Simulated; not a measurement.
# What revPBE and r²SCAN50 cost for ScNH4O2

ScNH4O2 (SMILES [NH2][Sc]([OH])[OH]) has 8 atoms, and is taken here as neutral and with spin multiplicity 3, which need not be its ground state. A run at the r²SCAN50-D3(BJ)-ATM/def2-SVPD level (132 basis functions) finished in 13 s, on 4 threads of an Arm Neoverse V2. Every run below took under a minute.

Neighbour distances: Sc–O 1.87 Å, Sc–N 1.99 Å, O–H 0.95 Å, N–H 1.01 Å. Single points with forces, run with an electronic-structure code. Hardware for each run: 4 threads of an Arm Neoverse V2.

| Method | Basis | Energy (hartree) | Dipole (D) | Wall time | Notes |
| --- | --- | --- | --- | --- | --- |
| revPBE | cc-pVDZ (105 functions) | −968.20692 | 2.19 | 14 s | unrestricted |
| r²SCAN50-D3(BJ)-ATM | def2-SVPD (132 functions) | −967.87821 | 5.59 | 13 s | restricted open-shell |

No ratio is drawn from the two times, since the runs differ in settings.

The r²SCAN50-D3(BJ)-ATM/def2-SVPD run was launched with `dft run in.yaml --threads 4 --pin off --events-out ev --progress --plain --max-ram 10444MiB`.

Each time is the wall time of a single run on a shared host, where other jobs can slow it. The times of the program are those of a development build of December 2026. Unless noted, its times include a search for a lower state from other starts. Results belong to these settings; their convergence is not shown here.
